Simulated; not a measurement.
# GeHBr3: results and run times by method

GeHBr3 has 5 atoms, and is taken here as neutral and with spin multiplicity 3, which need not be its ground state. A run at the CCSD(T)/def2-SVP level (133 basis functions) took 3.7 min, on 2 threads of an Arm Neoverse V1. Every run below took under five minutes.

Neighbour distances: Ge–Br 2.29 Å, Ge–H 1.53 Å. Single points, computed with an electronic-structure code. Settings: def2-TZVP (198 functions); unrestricted; no search from other starts. Each one ran with 4 threads of an Intel Xeon at 2.5 GHz.
- PBE-D4 (started from an earlier run): 20 s; energy −9798.57724 hartree
- r²SCAN-D4 (started from an earlier run): 48 s; energy −9799.98500 hartree
- PBE0-D4: 38 s; energy −9798.87836 hartree

No ratio to PBE-D4 is drawn for r²SCAN-D4 or PBE0-D4, because of different settings or a start from an earlier run.

Another geometry was used too. Neighbour distances: Ge–Br 2.33 to 2.74 Å, Ge–H 1.66 Å. Single points, run with an electronic-structure code. Settings: unrestricted. Each one ran with 2 threads of an Arm Neoverse V1.
- MP2 (def2-TZVPP, 206 functions; 36 frozen orbitals): 24 s; energy −9794.26958 hartree, correlation energy −1.04897 hartree
- CCSD(T) (def2-SVP, 133 functions; 36 frozen orbitals): 3.7 min; energy −9792.92928 hartree, correlation energy −0.92568 hartree

No cost ratio is given, since the runs differ in settings.

The CCSD(T)/def2-SVP run was launched with `dft run input.yaml --threads 2 --pin off --max-ram 6090MiB --events-out events.jsonl --progress --plain --runs-dir runs`.

Times are wall-clock times, each measured once on a host shared with other jobs, which makes it rough. The times of the program are those of a development build of December 2026. Unless noted, its times include a search for a lower state from other starts. Results belong to these settings; their convergence is not shown here.
